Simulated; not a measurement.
# The cost of calculations on Li2TiGeO5

The system is a crystal of composition Li2TiGeO5. A run at the r²SCAN level (18 atoms, 3×3×5 k mesh) needed 31 s, on 1 thread of an Arm Neoverse V2. Every run below took under a minute.

Cell: 18 atoms, space group P4/nmm, edges of 6.659, 6.659 and 4.553 Å, angles of 90°, 11.22 Å³ per atom. Single points with forces, stress, populations and field gradients, computed with an electronic-structure code. Settings: a 3×3×5 k mesh; no spin polarisation. Hardware for each run: 1 thread of an Arm Neoverse V2.

| Method | Basis | Gap (eV) | Pressure (GPa) | Largest force (eV/Å) | Wall time | Notes |
| --- | --- | --- | --- | --- | --- | --- |
| PBE | PAW, 420 eV | 3.60 | −0.6 | 0.314 | 17 s | also fields on a grid |
| r²SCAN | PAW, 500 eV | 4.04 | −5.6 | 0.550 | 31 s |  |

No ratio is drawn from the two times, since the runs differ in settings.

The r²SCAN run was launched with `dft run input.yaml --threads 1 --pin off --max-ram 2560MiB --backend cpu --events-out ev --progress --plain --runs-dir out`.

Times are wall-clock times, each measured once on a host shared with other jobs, which makes it rough. The program was a development build of December 2026, and later builds may differ in speed. Gaps are read on the k mesh, which can miss the band edges. The results hold for the settings shown, and need not be converged.
